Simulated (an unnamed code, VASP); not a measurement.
# Timings for PdCd: revPBE, HSE06 and more

The system is a crystal of composition PdCd. A run at the HSE06 level (2 atoms, 3×3×3 k mesh) needed 83 s in VASP, with 1 MPI rank on an AMD EPYC 9R45 (Zen 5).

Cell: 2 atoms, space group Pm-3m, edges of 3.219 Å, angles of 90°, 16.68 Å³ per atom. Single points, computed with VASP 6.6.1. Settings: no spin polarisation.

| Method | Basis | k mesh | Gap (eV) | Pressure (GPa) | Wall time | Hardware | Notes |
| --- | --- | --- | --- | --- | --- | --- | --- |
| revPBE | PAW (Cd, Pd), 500 eV | 6×6×6 | none | 10.1 | 7.6 s | 1 MPI rank, AMD EPYC 7R13 (Zen 3) |  |
| r²SCAN | PAW (Cd, Pd), 520 eV | 6×6×6 shifted | none | 3.8 | 24 s | 1 MPI rank, Intel Xeon Platinum 8259CL (Cascade Lake) | also fields on a grid |

No ratio is drawn from the two times, since the runs differ in hardware and settings. The time of r²SCAN includes a first step with PBE, which took 5.1 s. A busy host probably lengthened the run of revPBE.

Starting cell: 2 atoms, space group Pm-3m, edges of 3.299 Å, angles of 90°, 17.95 Å³ per atom. Relaxation of cell and atoms, run with the unnamed code. Settings: plane waves to 500 eV with PAW; a 12×12×12 k mesh; no spin polarisation; r²SCAN. Result: relaxed volume 16.94 Å³/atom, no gap.

Another cell: 2 atoms, space group Pm-3m, edges of 3.366 Å, angles of 90°, 19.08 Å³ per atom. Single point, run with VASP 6.6.1. Settings: plane waves to 520 eV with PAW (Cd, Pd); a 3×3×3 k mesh; no spin polarisation. HSE06 took 83 s with 1 MPI rank on an AMD EPYC 9R45 (Zen 5). Result: gap 1.57 eV, pressure −8.9 GPa.

The time of HSE06 includes a first step with PBE, which took 2.9 s.

Each step of the HSE06 run was launched with `mpirun -np 1 vasp_std > vasp.out`.

Each time is the wall time of a single run on a host shared with other jobs, which makes it rough. Gaps are read on the k mesh, which can miss the band edges. Results belong to these settings; their convergence is not shown here.
